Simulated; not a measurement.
# C2H3Te: results and run times by method

C2H3Te has 6 atoms, and is taken here with a charge of −1 and with spin multiplicity 1. A run at the r²SCAN-D4/def2-SVPD level (99 basis functions) took 5.4 s, on 1 thread of an Intel Xeon at 2.5 GHz (Skylake/Cascade Lake). Every run below took under ten seconds.

Neighbour distances: C–Te 2.03 Å, C–C 1.20 Å, Te–H 1.69 Å, C–H 1.05 Å. No bond of normal length joins C2H2Te and H, which come within 1.52 Å. Single points, run with an electronic-structure code. Each one ran with 1 thread of an Intel Xeon at 2.5 GHz (Skylake/Cascade Lake).
- r²SCAN-D4 (def2-SVPD, 99 functions; no search from other starts; core potential): 5.4 s; energy −345.90216 hartree
- HF (STO-3G, 40 functions): 1.6 s; energy −6623.28768 hartree

No cost ratio is given, since the runs differ in settings.

The r²SCAN-D4/def2-SVPD run was launched with `dft run input.yaml --threads 1 --pin off --max-ram 2610MiB --events-out events.jsonl --progress --plain --runs-dir runs`.

Each time is the wall time of a single run on a host shared with other jobs, which makes it rough. The times of the program are those of a development build of December 2026. Unless noted, its times include a search for a lower state from other starts. The results hold for the settings shown, and need not be converged.
